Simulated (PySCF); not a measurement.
# The cost of calculations on C3H11GaS

C3H11GaS has 16 atoms, and is taken here as neutral and with spin multiplicity 1. A run at the CCSD(T)/def2-SVP level (147 basis functions) finished in 1.7 min in PySCF, on 8 threads of an Intel Xeon Platinum 8259CL (Cascade Lake). Every run below took under five minutes.

Neighbour distances include: Ga–S 2.51 Å, Ga–C 1.96 to 2.16 Å, Ga–H 1.88 Å, S–H 1.34 to 1.60 Å. The geometry comes from a search for a transition state. Single points, computed with PySCF 2.14.0. Settings: density fitting. Each one ran with 8 threads of an Intel Xeon Platinum 8259CL (Cascade Lake).

| Method | Basis | Energy (hartree) | Correlation energy (hartree) | HOMO–LUMO gap (eV) | Dipole (D) | Wall time | Notes |
| --- | --- | --- | --- | --- | --- | --- | --- |
| PBE-D4 | def2-TZVPP (337 functions) | −2443.40124 | – | 5.39 | 1.27 | 19 s |  |
| SVWN5 | def2-TZVPP (337 functions) | −2438.48541 | – | 5.38 | 1.33 | 14 s |  |
| r²SCAN-D4 | def2-TZVPP (337 functions) | −2443.92243 | – | 6.00 | 1.33 | 32 s |  |
| B3LYP-D4 | def2-TZVPP (337 functions) | −2444.12992 | – | 6.82 | 1.25 | 17 s |  |
| PBE0-D4 | def2-TZVPP (337 functions) | −2443.49603 | – | 7.34 | 1.31 | 17 s |  |
| ωB97M-V | def2-TZVPP (337 functions) | −2443.80967 | – | 10.88 | 1.23 | 68 s |  |
| B2PLYP | def2-TZVPP (337 functions) | −2443.41033 | – | – | – | 17 s | 17 frozen orbitals |
| MP2 | def2-TZVPP (337 functions) | −2441.80325 | −1.00348 | – | – | 7.2 s | 17 frozen orbitals |
| CCSD(T) | def2-SVP (147 functions) | −2441.19622 | −0.91664 | – | – | 1.7 min | 17 frozen orbitals |

On like hardware and at like settings, r²SCAN-D4/def2-TZVPP took about 1.7 times as long as PBE-D4/def2-TZVPP, ωB97M-V/def2-TZVPP about 3.6 times and B2PLYP/def2-TZVPP about 0.90 times. A ratio under one can come from fewer iterations or a quieter host. No ratio to PBE-D4/def2-TZVPP is drawn for MP2/def2-TZVPP or CCSD(T)/def2-SVP, because of different settings or possibly different loads on the hosts.

The CCSD(T)/def2-SVP run was launched with `python input.py`.

Times are wall-clock times, each measured once on a shared host, where other jobs can slow it. The results hold for the settings shown, and need not be converged.
